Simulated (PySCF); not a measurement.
# What KT2 and PBE0 cost for C4H8O3

C4H8O3 (SMILES COCC(=O)OC) has 15 atoms, and is taken here as neutral and with spin multiplicity 1. An NMR calculation at the PBE0/pcSseg-1 level (159 basis functions) finished in 26 s in PySCF, on 1 thread of an Arm Neoverse N1.

Neighbour distances: C–O 1.20 to 1.41 Å, C–C 1.53 Å, C–H 1.09 to 1.10 Å. NMR calculation, computed with PySCF 2.14.0 (with in-house routines). Settings: pcSseg-1 (159 functions); density fitting. PBE0 took 26 s on 1 thread of an Arm Neoverse N1. Result: mean C shielding 97.4 ppm, mean H shielding 27.85 ppm, HOMO–LUMO gap 7.66 eV.

Another geometry was used too. Neighbour distances: C–O 1.20 to 1.42 Å, C–C 1.53 Å, C–H 1.09 to 1.10 Å. NMR calculation, computed with PySCF 2.14.0 (with in-house routines). Settings: pcSseg-1 (159 functions); density fitting. KT2 took 22 s on 1 thread of an Intel Xeon Platinum 8581C (Emerald Rapids). Result: mean C shielding 97.2 ppm, mean H shielding 27.70 ppm, HOMO–LUMO gap 5.17 eV.

Each time is the wall time of a single run on a host shared with other jobs, which makes it rough. Results belong to these settings; their convergence is not shown here.
